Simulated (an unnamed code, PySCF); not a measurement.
# What B2PLYP cost for C3H4FNO

C3H4FNO (SMILES N[C]([O-])C=CF) has 10 atoms, and is taken here with a charge of −1 and with spin multiplicity 2. A run at the B2PLYP/aug-cc-pVTZ level (368 basis functions) took 99 s in the unnamed code, on 4 threads of an Arm Neoverse V1.

Neighbour distances include: C–F 1.40 Å, C–O 1.26 Å, C–N 1.45 Å, C–C 1.39 to 1.40 Å. Single point, run with PySCF 2.14.0. Settings: 6-31G (62 functions); unrestricted; CCSD(T) (6 frozen orbitals). Result: energy −345.14173 hartree, correlation energy −0.64614 hartree.

The geometry is the same as above. Single point, computed with the unnamed code. Settings: aug-cc-pVTZ (368 functions); unrestricted. B2PLYP (6 frozen orbitals) took 99 s on 4 threads of an Arm Neoverse V1. Result: energy −346.42720 hartree.

The highest filled level lies above zero in at least one run, where the extra charge is then held only by the finite basis.

The B2PLYP/aug-cc-pVTZ run was launched with `dft run input.yaml --threads 4 --pin off --max-ram 10800MiB --backend cpu --events-out ev --progress --plain --runs-dir out`.

Times are wall-clock times, each measured once on a shared host, where other jobs can slow it. The unnamed code was a development build of December 2026, and later builds may differ in speed. Unless noted, its times include a search for a lower state from other starts. The results hold for the settings shown, and need not be converged.
